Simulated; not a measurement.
# How long does HSE06 take for C3H6CuNS?

C3H6CuNS has 12 atoms, and is taken here with a charge of −1 and with spin multiplicity 2. A run at the HSE06-D4/def2-TZVPD level (296 basis functions) took 43 s, on 4 threads of an Arm Neoverse V2, building on an earlier run. Every run below took under a minute.

Neighbour distances include: Cu–S 2.13 Å, Cu–N 1.82 Å, C–S 1.84 Å, C–N 1.17 Å. Single points, run with an electronic-structure code. Settings: def2-TZVPD (296 functions); unrestricted; no search from other starts. Hardware for each run: 4 threads of an Arm Neoverse V2.

| Method | Energy (hartree) | Wall time | Notes |
| --- | --- | --- | --- |
| PBE-D4 | −2210.89457 | 23 s | started from an earlier run |
| HSE06-D4 | −2210.90241 | 43 s | started from an earlier run |
| PBE0-D4 | −2210.92260 | 49 s |  |

No ratio to PBE-D4 is drawn for HSE06-D4 or PBE0-D4, because of different settings or a start from an earlier run. The highest filled level lies above zero in at least one run, where the extra charge is then held only by the finite basis.

The HSE06-D4 run was launched with `dft run in.yaml --threads 4 --pin off --events-out ev --progress --plain --max-ram 4787MiB`.

Times are wall-clock times, each measured once on a shared host, where other jobs can slow it. The program was a development build of December 2026, and later builds may differ in speed. Results belong to these settings; their convergence is not shown here.
